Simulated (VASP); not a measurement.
# Timings for NdNiC2: PBE, r²SCAN and more

The system is a crystal of composition NdNiC2. A run at the r²SCAN level (4 atoms, 7×7×7 k mesh) took 28 min in VASP, with 1 MPI rank on an Intel Xeon.

Cell: 4 atoms, space group Amm2, edges of 3.847, 3.788 and 3.788 Å, angles of 73.1°, 90° and 90°, 13.21 Å³ per atom. Single points with forces, stress, populations and fields on a grid, run with VASP 6.6.1. Settings: a 7×7×7 k mesh; spin-polarised.

| Method | Basis | Gap (eV) | Pressure (GPa) | Largest force (eV/Å) | Net moment (μB) | Wall time | Hardware |
| --- | --- | --- | --- | --- | --- | --- | --- |
| LDA | PAW (C, Nd, Ni), 600 eV | none | −8.9 | 0.031 | 3.54 | 6.9 min | 1 MPI rank, Intel Xeon |
| PBE | PAW (C, Nd, Ni), 520 eV | none | 1.7 | 0.130 | 3.56 | 26 min | 1 MPI rank, AMD EPYC 7571 |
| r²SCAN | PAW (C, Nd, Ni), 800 eV | none | −0.1 | 0.097 | 3.43 | 28 min | 1 MPI rank, Intel Xeon |

No ratio to PBE is drawn for r²SCAN, since the runs differ in hardware and settings. The time of r²SCAN includes a first step with PBE, which took 12 min.

Each step of the r²SCAN run was launched with `mpirun -np 1 vasp_std > vasp.out`.

Each time is the wall time of a single run on a host shared with other jobs, which makes it rough. Some runs may not have reached the lowest state. The results hold for the settings shown, and need not be converged.
